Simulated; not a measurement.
# The cost of calculations on C7H9N

C7H9N (SMILES Cc1cncc(C)c1) has 17 atoms, and is taken here as neutral and with spin multiplicity 3, which need not be its ground state. A run at the B3LYP-D4/def2-TZVP level (302 basis functions) took 3.3 min, on 4 threads of an Intel Xeon at 2.5 GHz (Skylake/Cascade Lake).

Neighbour distances: C–N 1.33 Å, C–C 1.39 to 1.50 Å, C–H 1.09 Å. Single point, computed with an electronic-structure code. Settings: cc-pVTZ (366 functions); unrestricted. BHLYP-D3(BJ) took 39 s on one NVIDIA H100 GPU and 2 threads of an AMD EPYC 7R13 (Zen 3). Result: energy −326.69163 hartree.

Neighbour distances: C–N 1.33 Å, C–C 1.39 to 1.50 Å, C–H 1.09 Å. Single point, run with an electronic-structure code. Settings: def2-TZVP (302 functions); unrestricted. B3LYP-D4 took 3.3 min on 4 threads of an Intel Xeon at 2.5 GHz (Skylake/Cascade Lake). Result: energy −326.91507 hartree.

The B3LYP-D4/def2-TZVP run was launched with `dft run input.yaml --threads 4 --pin off --max-ram 11264MiB --backend cpu --events-out ev --progress --plain --runs-dir out`.

Each time is the wall time of a single run on a host shared with other jobs, which makes it rough. Other jobs may have used the GPU too. The times of the program are those of a development build of December 2026. Unless noted, its times include a search for a lower state from other starts. The results hold for the settings shown, and need not be converged.
